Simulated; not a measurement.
# How long does r²SCAN take for C4H7Al?

C4H7Al has 12 atoms, and is taken here as neutral and with spin multiplicity 3, which need not be its ground state. A run at the r²SCAN-D4/def2-SVP level (109 basis functions) finished in 4.2 s, on 2 threads of an Arm Neoverse V2.

Neighbour distances: Al–C 1.90 to 2.29 Å, C–C 1.36 to 1.53 Å, Al–H 1.59 Å, C–H 1.08 to 1.10 Å. Single point with forces, computed with an electronic-structure code. Settings: pcseg-2 (252 functions); unrestricted; no search from other starts; density fitting. PBE took 3.0 s on 4 threads of an AMD EPYC 7B13 (Zen 3). Result: energy −398.59063 hartree, dipole 2.78 D.

Another geometry was used too. Neighbour distances: Al–C 1.96 to 2.32 Å, C–C 1.35 to 1.52 Å, Al–H 1.55 Å, C–H 1.08 to 1.10 Å. Single point, run with an electronic-structure code. Settings: def2-SVP (109 functions); unrestricted; no search from other starts. r²SCAN-D4 took 4.2 s on 2 threads of an Arm Neoverse V2. Result: energy −398.56358 hartree.

The r²SCAN-D4/def2-SVP run was launched with `dft run input.yaml --threads 2 --pin off --max-ram 4350MiB --events-out events.jsonl --progress --plain --runs-dir runs`.

Times are wall-clock times, each measured once on a host shared with other jobs, which makes it rough. The program was a development build of December 2026, and later builds may differ in speed. The results hold for the settings shown, and need not be converged.
